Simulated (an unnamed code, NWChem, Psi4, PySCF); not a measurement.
# CCSD for BNH2O

BNH2O (SMILES BN=O) has 5 atoms, and is taken here as neutral and with spin multiplicity 1.

Neighbour distances: N–O 1.19 Å, B–N 1.29 Å, B–H 1.17 Å. Single points, run with the unnamed code. Settings: STO-3G (17 functions). Hardware for each run: 1 thread of an Arm Neoverse V1.

| Method | Energy (hartree) | Correlation energy (hartree) | Wall time | Notes |
| --- | --- | --- | --- | --- |
| PBE | −153.70000 | – | 0.91 s |  |
| revPBE | −153.85203 | – | 0.91 s |  |
| r²SCAN | −153.81122 | – | 2.0 s |  |
| HF | −153.02698 | – | 0.10 s |  |
| HSE06 | −153.70398 | – | 1.1 s |  |
| PBE0 | −153.71111 | – | 0.99 s |  |
| ωB97M-V | −153.86021 | – | 15 s |  |
| B2PLYP | −153.64700 | – | 1.3 s | 3 frozen orbitals |
| MP2 | −153.19175 | −0.16477 | 0.10 s | 3 frozen orbitals |
| RPA@PBE | −153.31207 | −0.31722 | 1.4 s | 3 frozen orbitals |
| CCSD(T) | −153.23246 | −0.20548 | 0.16 s | 3 frozen orbitals |
| CCSDT | −153.23365 | −0.20667 | 0.42 s | 3 frozen orbitals |
| CCSDT(Q) | −153.23417 | −0.20719 | 0.48 s | 3 frozen orbitals |
| CCSDTQ | −153.23415 | −0.20718 | 11 s | 3 frozen orbitals |
| full CI | −153.23419 | – | 69 s | 3 frozen orbitals |

On like hardware and at like settings, B2PLYP took about 0.63 times as long as r²SCAN, RPA@PBE about 0.67 times and full CI about 34 times. A ratio under one can come from fewer iterations or a quieter host. No ratio to r²SCAN is drawn for some of the others, because of different settings or a very short run. CCSDTQ lies 1.69 millihartree below CCSD(T).

The geometry is the same as above. Single points, computed with Psi4 1.11.

| Method | Basis | Energy (hartree) | Correlation energy (hartree) | HOMO–LUMO gap (eV) | Dipole (D) | Hardware | Notes |
| --- | --- | --- | --- | --- | --- | --- | --- |
| BLYP | 3-21G (31 functions) | −155.03740 | – | 1.36 | 0.14 | 1 thread, Intel Xeon Platinum 8259CL (Cascade Lake) |  |
| HF | aug-cc-pVDZ (87 functions) | −155.07007 | – | 12.14 | 1.12 | 1 thread, Intel Xeon Platinum 8581C (Emerald Rapids) |  |
| B3LYP | def2-TZVP (105 functions) | −156.01159 | – | 3.51 | 0.71 | 1 thread, Intel Xeon Platinum 8581C (Emerald Rapids) |  |
| DSD-PBEP86 | aug-cc-pVDZ (87 functions) | −155.65394 | – | – | – | 1 thread, Intel Xeon Platinum 8488C (Sapphire Rapids) | 3 frozen orbitals; density fitting for correlation |
| MP2 | aug-cc-pVDZ (87 functions) | −155.52672 | −0.45664 | – | – | 1 thread, Intel Xeon Platinum 8581C (Emerald Rapids) | 3 frozen orbitals |
| MP3 | aug-cc-pVDZ (87 functions) | −155.53491 | −0.46484 | – | – | 1 thread, Intel Xeon Platinum 8488C (Sapphire Rapids) | 3 frozen orbitals |
| CCSD | aug-cc-pVDZ (87 functions) | −155.54751 | −0.47744 | – | – | 1 thread, Intel Xeon Platinum 8581C (Emerald Rapids) | 3 frozen orbitals |

MP2/aug-cc-pVDZ gives 96 % of the correlation energy of CCSD/aug-cc-pVDZ.

Another geometry was used too. Neighbour distances: N–O 1.17 Å, B–N 1.33 Å, B–H 1.20 to 1.21 Å. NMR calculations, run with PySCF 2.14.0 (with in-house routines). Settings: pcSseg-2 (136 functions); density fitting. Each run used 1 thread of an Arm Neoverse V1.

| Method | Mean H shielding (ppm) | HOMO–LUMO gap (eV) |
| --- | --- | --- |
| PBE | 26.41 | 1.39 |
| B3LYP | 26.03 | 3.44 |

Neighbour distances: N–O 1.19 Å, B–N 1.29 Å, B–H 1.17 Å. Single points, computed with NWChem 7.3.0. Hardware for each run: 1 thread of an Intel Xeon Platinum 8488C (Sapphire Rapids).

| Method | Basis | Energy (hartree) | Correlation energy (hartree) | HOMO–LUMO gap (eV) | Dipole (D) | Notes |
| --- | --- | --- | --- | --- | --- | --- |
| BLYP | 3-21G | −155.03740 | – | – | – | also forces |
| B3LYP | def2-TZVP (105 functions) | −156.01159 | – | 3.51 | 0.71 | also forces |
| CCSD(T) | 6-31G* (46 functions) | −155.50344 | −0.45553 | – | – | 3 frozen orbitals |

No ratio to BLYP/3-21G is drawn for B3LYP/def2-TZVP or CCSD(T)/6-31G*, since the runs differ in settings.

The CCSD/aug-cc-pVDZ run was launched with `psi4 -i input.dat -o output.dat -n 1`.

Each time is the wall time of a single run on a host shared with other jobs, which makes it rough. The times of the unnamed code are those of a development build of December 2026. Unless noted, its times include a search for a lower state from other starts. The results hold for the settings shown, and need not be converged.
